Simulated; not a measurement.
# CH3F3HfSe at 2 levels of theory: results, times and hardware

CH3F3HfSe has 9 atoms, and is taken here with a charge of +1 and with spin multiplicity 2. A run at the PBE0/def2-SVPD level (189 basis functions) finished in 17 s, on 2 threads of an Intel Xeon Platinum 8488C (Sapphire Rapids).

Neighbour distances: Hf–Se 2.55 Å, Hf–F 1.90 to 1.91 Å, C–Se 1.98 Å, C–H 1.10 Å. Single point, run with an electronic-structure code. Settings: def2-SVPD (189 functions); unrestricted; core potential. PBE0 took 17 s on 2 threads of an Intel Xeon Platinum 8488C (Sapphire Rapids). Result: energy −2787.80895 hartree.

Another geometry was used too. Neighbour distances: Hf–Se 2.53 Å, Hf–F 1.90 to 1.95 Å, C–Se 1.96 Å, C–H 1.06 to 1.10 Å. The geometry need not be a minimum. Single point with forces, computed with an electronic-structure code. Settings: def2-SVPD (189 functions); restricted open-shell; core potential. wPBEh took 10 s on 4 threads of an Intel Xeon 6975P-C (Granite Rapids). Result: energy −2787.81972 hartree.

The PBE0 run was launched with `dft run input.yaml --threads 2 --pin off --max-ram 6090MiB --events-out events.jsonl --progress --plain --runs-dir runs`.

Times are wall-clock times, each measured once on a shared host, where other jobs can slow it. The program was a development build of December 2026, and later builds may differ in speed. Unless noted, its times include a search for a lower state from other starts. Results belong to these settings; their convergence is not shown here.
